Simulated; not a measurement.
# How long does CCSD(T) take for C4H6Cl2?

C4H6Cl2 (SMILES CC(C)=C(Cl)Cl) has 12 atoms, and is taken here as neutral and with spin multiplicity 1. A run at the CCSD(T)/def2-SVP level (122 basis functions) finished in 20 s, on 2 threads of an Intel Xeon Platinum 8259CL (Cascade Lake).

Neighbour distances: C–Cl 1.75 Å, C–C 1.35 to 1.51 Å, C–H 1.10 Å. Single points, computed with an electronic-structure code. Each one ran with 2 threads of an Intel Xeon Platinum 8259CL (Cascade Lake).

| Method | Basis | Energy (hartree) | Correlation energy (hartree) | Wall time | Notes |
| --- | --- | --- | --- | --- | --- |
| MP2 | def2-TZVPP (292 functions) | −1075.07264 | −1.05491 | 15 s | 14 frozen orbitals |
| CCSD(T) | def2-SVP (122 functions) | −1074.44724 | −0.91742 | 20 s | 14 frozen orbitals |

No cost ratio is given, since the runs differ in settings.

Another geometry was used too. Neighbour distances: C–Cl 1.73 Å, C–C 1.33 to 1.50 Å, C–H 1.08 to 1.09 Å. Single point, computed with an electronic-structure code. Settings: def2-SVP (122 functions); no search from other starts. r²SCAN-D4 took 2.9 s on 2 threads of an Intel Xeon Platinum 8259CL (Cascade Lake). Result: energy −1075.86233 hartree.

The CCSD(T)/def2-SVP run was launched with `dft run input.yaml --threads 2 --pin off --max-ram 4350MiB --events-out events.jsonl --progress --plain --runs-dir runs`.

Times are wall-clock times, each measured once on a host shared with other jobs, which makes it rough. The times of the program are those of a development build of December 2026. Unless noted, its times include a search for a lower state from other starts. Results belong to these settings; their convergence is not shown here.
